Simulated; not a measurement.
# The cost of calculations on Zr32O63

The system is a supercell of composition Zr32O63 with a charge of +1 per cell. A run at the HSE06 level (95 atoms, 1×1×1 k mesh) took 6.8 min, on 8 threads of an Arm Neoverse V2, building on an earlier run. Every run below took under ten minutes.

Cell: 95 atoms, edges of 10.241, 10.241 and 10.568 Å, angles of 90°, 11.67 Å³ per atom. Single points with forces, run with an electronic-structure code. Settings: spin-polarised; total moment held. Hardware for each run: 8 threads of an Arm Neoverse V2.

| Method | Basis | k mesh | Gap (eV) | Largest force (eV/Å) | Net moment (μB) | Wall time | Notes |
| --- | --- | --- | --- | --- | --- | --- | --- |
| PBE | PAW (an earlier set), 420 eV | 2×2×2 shifted | 0.95 | 0.060 | 1.00 | 3.5 min | started from an earlier run; also populations, field gradients and analysis of states |
| r²SCAN | PAW (an earlier set), 500 eV | 1×1×1 | 1.27 | 0.099 | 1.00 | 42 s |  |
| HSE06 | PAW (an earlier set), 420 eV | 1×1×1 | 1.84 | 0.144 | 1.00 | 6.8 min | started from an earlier run; also populations, field gradients and analysis of states |

No ratio to PBE is drawn for r²SCAN or HSE06, since the runs differ in settings.

Another structure of this composition, at the start: 95 atoms, edges of 10.256, 10.423 and 10.590 Å, angles of 90°, 99.6° and 90°, 11.75 Å³ per atom. Relaxation of the atoms, computed with an electronic-structure code. Further output: populations and analysis of states. Settings: plane waves to 420 eV with PAW; a 1×1×1 shifted k mesh; spin-polarised; symmetry off. HSE06 took 1.8 min on one NVIDIA GB200 GPU and 8 threads of an Arm Neoverse V2. Result: gap 1.97 eV, net moment 1.00 μB.

The HSE06 (single point) run was launched with `dft run input.yaml --threads 8 --pin off --max-ram 19783MiB --backend cpu --events-out ev --progress --plain --runs-dir out`.

Each time is the wall time of a single run on a host shared with other jobs, which makes it rough. Other jobs may have used the GPU too. The times of the program are those of a development build of December 2026. With spin, its times can include a search for a lower state. Gaps lie between the cell's highest filled and lowest empty level on the k mesh. The results hold for the settings shown, and need not be converged.
